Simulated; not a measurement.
# How long does HSE06 take for La36CO53?

The system is a supercell of composition La36CO53 with a charge of −2 per cell. A run at the HSE06 level (90 atoms, 1×1×1 k mesh) took 13 min, on 8 threads of an Intel Xeon at 2.5 GHz (Skylake/Cascade Lake), building on an earlier run.

Cell: 90 atoms, edges of 11.822, 11.822 and 12.376 Å, angles of 90°, 90° and 120°, 16.64 Å³ per atom. Single points with forces, computed with an electronic-structure code. Settings: no spin polarisation. Each run used 8 threads of an Intel Xeon at 2.5 GHz (Skylake/Cascade Lake).

| Method | Basis | k mesh | Gap (eV) | Largest force (eV/Å) | Wall time | Notes |
| --- | --- | --- | --- | --- | --- | --- |
| PBE | PAW (an earlier set), 420 eV | 2×2×2 shifted | 1.58 | 0.045 | 4.6 min | started from an earlier run; also populations and analysis of states |
| r²SCAN | PAW (an earlier set), 500 eV | 1×1×1 | 1.72 | 0.048 | 58 s |  |
| HSE06 | PAW (an earlier set), 420 eV | 1×1×1 | 2.40 | 0.178 | 13 min | started from an earlier run; also populations and analysis of states |

No ratio to PBE is drawn for r²SCAN or HSE06, since the runs differ in settings.

The HSE06 run was launched with `dft run input.yaml --threads 8 --pin off --max-ram 19783MiB --backend cpu --events-out ev --progress --plain --runs-dir out`.

Each time is the wall time of a single run on a host shared with other jobs, which makes it rough. The program was a development build of December 2026, and later builds may differ in speed. Gaps lie between the cell's highest filled and lowest empty level on the k mesh. Results belong to these settings; their convergence is not shown here.
